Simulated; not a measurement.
# Au2Ge at 3 levels of theory: results, times and hardware

Au2Ge has 3 atoms, and is taken here as neutral and with spin multiplicity 1. A run at the PBE0-D4/def2-TZVPD level (140 basis functions) needed 1.9 s, on 4 threads of an AMD EPYC 7B13 (Zen 3), building on an earlier run.

Neighbour distances: Au–Au 3.17 Å, Au–Ge 2.40 Å. Single points, computed with an electronic-structure code. Settings: def2-TZVPD (140 functions); no search from other starts; core potential; started from an earlier run. Each run used 4 threads of an AMD EPYC 7B13 (Zen 3).

| Method | Energy (hartree) | HOMO–LUMO gap (eV) | Wall time |
| --- | --- | --- | --- |
| PBE-D4 | −2348.32532 | 1.51 | 1.2 s |
| r²SCAN-D4 | −2348.64797 | 1.80 | 2.4 s |
| PBE0-D4 | −2348.26506 | 3.08 | 1.9 s |

No ratio to PBE-D4 is drawn for r²SCAN-D4 or PBE0-D4, because of a start from an earlier run.

The PBE0-D4 run was launched with `dft run in.yaml --threads 4 --pin off --events-out ev --progress --plain --max-ram 3916MiB`.

Times are wall-clock times, each measured once on a host shared with other jobs, which makes it rough. The times of the program are those of a development build of December 2026. Results belong to these settings; their convergence is not shown here.
